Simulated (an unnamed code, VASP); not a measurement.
# ScF3: results and run times by method

The system is a crystal of composition ScF3. A run at the G₀W₀@PBE level (4 atoms, 4×4×4 k mesh) took 3.7 min in the unnamed code, on 2 threads of an Arm Neoverse V2.

Cell: 4 atoms, space group Pm-3m, edges of 4.030 Å, angles of 90°, 16.36 Å³ per atom. Single points, run with the unnamed code. Settings: no spin polarisation.

| Method | Basis | k mesh | Gap (eV) | Pressure (GPa) | Correlation energy (eV/atom) | Wall time | Hardware | Notes |
| --- | --- | --- | --- | --- | --- | --- | --- | --- |
| PBE | PAW, 420 eV | 6×6×6 | 6.28 | 2.3 | – | 1.4 s | 2 threads, Arm Neoverse V2 | also forces, stress and bands on a path |
| r²SCAN | PAW, 500 eV | 6×6×6 | 6.98 | 0.0 | – | 2.4 s | 2 threads, Arm Neoverse V2 | also forces, stress, bands on a path and fields on a grid |
| HF | PAW, 420 eV | 4×4×4 | 19.00 | 2.6 | – | 26 s | 2 threads, Arm Neoverse V2 | also forces, stress and bands on a path |
| HSE06 | PAW, 420 eV | 4×4×4 | 8.80 | 0.3 | – | 23 s | 2 threads, Arm Neoverse V2 | also forces, stress and bands on a path |
| PBE0 | PAW, 420 eV | 4×4×4 | 9.59 | 0.3 | – | 26 s | 2 threads, Arm Neoverse V2 | also forces, stress and bands on a path |
| RPA@PBE | norm-conserving potentials, 1320 eV | 4×4×4 | – | – | −13.218 | 17 min | 1 × NVIDIA H100 + 2 threads, AMD EPYC 7R13 (Zen 3) | response to 259 eV, extrapolated; also fields on a grid |
| G₀W₀@HSE06 | PAW, 420 eV | 4×4×4 | 12.08 | – | – | 2.3 min | 2 threads, Arm Neoverse V1 | 246 empty bands; screening to 140 eV; contour deformation |
| G₀W₀@PBE | PAW, 420 eV | 4×4×4 | 10.91 | – | – | 3.7 min | 2 threads, Arm Neoverse V2 | 484 empty bands; screening to 220 eV; contour deformation |
| G₀W₀@r²SCAN | PAW, 500 eV | 4×4×4 | 11.26 | – | – | 3.9 min | 2 threads, Arm Neoverse V1 | 452 empty bands; screening to 210 eV; contour deformation |

On like hardware and at like settings, PBE0 took about as long as HF. No ratio to HF is drawn for some of the others, since the runs differ in hardware or settings. The 12.08 eV of G₀W₀@HSE06 is a quasiparticle gap; its starting point has 8.80 eV.

Starting cell: 4 atoms, space group Pm-3m, edges of 4.012 Å, angles of 90°, 16.15 Å³ per atom. Relaxations of cell and atoms, computed with VASP 6.6.1. Settings: plane waves to 600 eV with PAW (F, Sc_sv); no spin polarisation.

| Method | k mesh | Relaxed volume (Å³/atom) | Gap (eV) |
| --- | --- | --- | --- |
| PBE | 8×8×8 | 16.84 | 6.10 |
| r²SCAN | 8×8×8 | 16.49 | 6.97 |
| HSE06 | 4×4×4 | 16.52 | 8.73 |

The cell relaxes to 16.49 Å³ per atom with r²SCAN, against 16.84 with PBE.

The cell is the same as at the start just above. Single points, run with VASP 6.6.1. Settings: no spin polarisation.

| Method | Basis | k mesh | Gap (eV) | Pressure (GPa) | Notes |
| --- | --- | --- | --- | --- | --- |
| PBE | PAW (F, Sc_sv), 520 eV | 7×7×7 | 6.35 | 4.2 | also bands on a path |
| evGW₀@LDA | PAW (F_GW, Sc_sv_GW), 500 eV | 4×4×4 | 12.31 | – | 285 bands; screening to 150 eV; 4 iterations; PRECFOCK = Fast |

The 12.31 eV of evGW₀@LDA is a quasiparticle gap; its starting point has 6.20 eV.

The cell is the same as just above. Single points, computed with the unnamed code. Settings: plane waves to 420 eV with PAW; a 4×4×4 k mesh; no spin polarisation.

| Method | Gap (eV) | Pressure (GPa) | Wall time | Hardware | Notes |
| --- | --- | --- | --- | --- | --- |
| PBE | 6.34 | 3.7 | 1.1 s | 1 thread, Arm Neoverse V1 | also forces and stress |
| G₀W₀@PBEsol | 11.04 | – | 8.8 s | 1 × NVIDIA H100 + 2 threads, AMD EPYC 7R13 (Zen 3) | 478 empty bands; screening to 220 eV; contour deformation |

No ratio is drawn from the two times, since the runs differ in hardware and settings. The 11.04 eV of G₀W₀@PBEsol is a quasiparticle gap; its starting point has 6.29 eV.

The G₀W₀@PBE run was launched with `dft run input.yaml --threads 2 --pin off --max-ram 2211MiB --backend cpu --events-out ev --progress --plain --runs-dir out`.

Times are wall-clock times, each measured once on a shared host, where other jobs can slow it. Other jobs may have used the GPU too. The times of the unnamed code are those of a development build of December 2026. Gaps are read on the k mesh, which can miss the band edges. Results belong to these settings; their convergence is not shown here.
